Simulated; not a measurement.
The cost of calculations on C6H14O

C6H14O (SMILES CC(C)CCCO) has 21 atoms, and is taken here as neutral and with spin multiplicity 1. A run at the CCSD(T)/def2-SVP level (168 basis functions) needed 46 s, on 4 threads of an Intel Xeon Platinum 8259CL (Cascade Lake).

Neighbour distances: C–O 1.42 Å, C–C 1.53 to 1.54 Å, O–H 0.98 Å, C–H 1.11 to 1.12 Å. Single points, run with an electronic-structure code. Hardware for each run: 4 threads of an Intel Xeon Platinum 8259CL (Cascade Lake).

Method   Basis                       Energy (hartree)  Correlation energy (hartree)  Wall time  Notes
MP2      def2-TZVPP (413 functions)  −311.63756        −1.30253                      14 s       7 frozen orbitals
CCSD(T)  def2-SVP (168 functions)    −311.16990        −1.17981                      46 s       7 frozen orbitals

No cost ratio is given, since the runs differ in settings.

Another geometry was used too. Neighbour distances: C–O 1.41 Å, C–C 1.53 Å, O–H 0.96 Å, C–H 1.09 to 1.10 Å. Single point, run with an electronic-structure code. Settings: def2-SVP (168 functions); no search from other starts. r²SCAN-D4 took 2.4 s on 4 threads of an Intel Xeon Platinum 8259CL (Cascade Lake). Result: energy −311.86916 hartree.

The CCSD(T)/def2-SVP run was launched with:
    dft run input.yaml --threads 4 --pin off --max-ram 8700MiB --events-out events.jsonl --progress --plain --runs-dir runs

Each time is the wall time of a single run on a host shared with other jobs, which makes it rough. The program was a development build of December 2026, and later builds may differ in speed. Unless noted, its times include a search for a lower state from other starts. Results belong to these settings; their convergence is not shown here.
